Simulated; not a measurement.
# Timings for C3H3GaO: HF and r²SCAN

C3H3GaO has 8 atoms, and is taken here as neutral and with spin multiplicity 1. A run at the r²SCAN-D4/def2-SVP level (103 basis functions) took 1.9 s, on 2 threads of an Arm Neoverse V1. Every run below took under ten seconds.

Neighbour distances: Ga–O 1.78 Å, C–O 1.31 Å, C–C 1.30 to 1.51 Å, C–H 1.06 to 1.09 Å. Single points, computed with an electronic-structure code. Each run used 2 threads of an Arm Neoverse V1.

| Method | Basis | Energy (hartree) | Wall time | Notes |
| --- | --- | --- | --- | --- |
| r²SCAN-D4 | def2-SVP (103 functions) | −2115.62994 | 1.9 s | no search from other starts |
| HF | STO-3G (41 functions) | −2088.54740 | 1.0 s |  |

No ratio is drawn from the two times, since the runs differ in settings.

The r²SCAN-D4/def2-SVP run was launched with `dft run input.yaml --threads 2 --pin off --max-ram 4350MiB --events-out events.jsonl --progress --plain --runs-dir runs`.

Times are wall-clock times, each measured once on a shared host, where other jobs can slow it. The program was a development build of December 2026, and later builds may differ in speed. Unless noted, its times include a search for a lower state from other starts. Results belong to these settings; their convergence is not shown here.
